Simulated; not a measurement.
# The cost of calculations on C2H2BI

C2H2BI has 6 atoms, and is taken here as neutral and with spin multiplicity 1. A run at the CCSD(T)/def2-TZVPP level (171 basis functions) finished in 72 s, on 2 threads of an Arm Neoverse V2. Every run below took under five minutes.

Neighbour distances: B–I 2.13 Å, C–C 1.29 Å, C–H 1.08 to 1.09 Å. No bond of normal length joins BI and C2H2, which come within 3.02 Å. Single points, computed with an electronic-structure code. Settings: def2-TZVPP (171 functions); core potential. Each one ran with 2 threads of an Arm Neoverse V2.

| Method | Energy (hartree) | Correlation energy (hartree) | HOMO–LUMO gap (eV) | Wall time | Notes |
| --- | --- | --- | --- | --- | --- |
| PBE-D4 | −399.61241 | – | – | 1.8 s |  |
| r²SCAN-D4 | −399.81180 | – | – | 3.5 s |  |
| B3LYP-D4 | −399.87856 | – | – | 2.5 s |  |
| PBE0-D4 | −399.64202 | – | 4.10 | 2.5 s |  |
| ωB97M-V | −399.70936 | – | – | 8.0 s |  |
| CCSD(T) | −398.96267 | −0.90044 | – | 72 s | 7 frozen orbitals |

At the same numerical settings on the same kind of machine, r²SCAN-D4 took about 2.0 times as long as PBE-D4, ωB97M-V about 4.6 times and CCSD(T) about 41 times.

The CCSD(T) run was launched with `dft run in.yaml --threads 2 --pin off --events-out ev --progress --plain --max-ram 4352MiB`.

Each time is the wall time of a single run on a host shared with other jobs, which makes it rough. The times of the program are those of a development build of December 2026. Unless noted, its times include a search for a lower state from other starts. The results hold for the settings shown, and need not be converged.
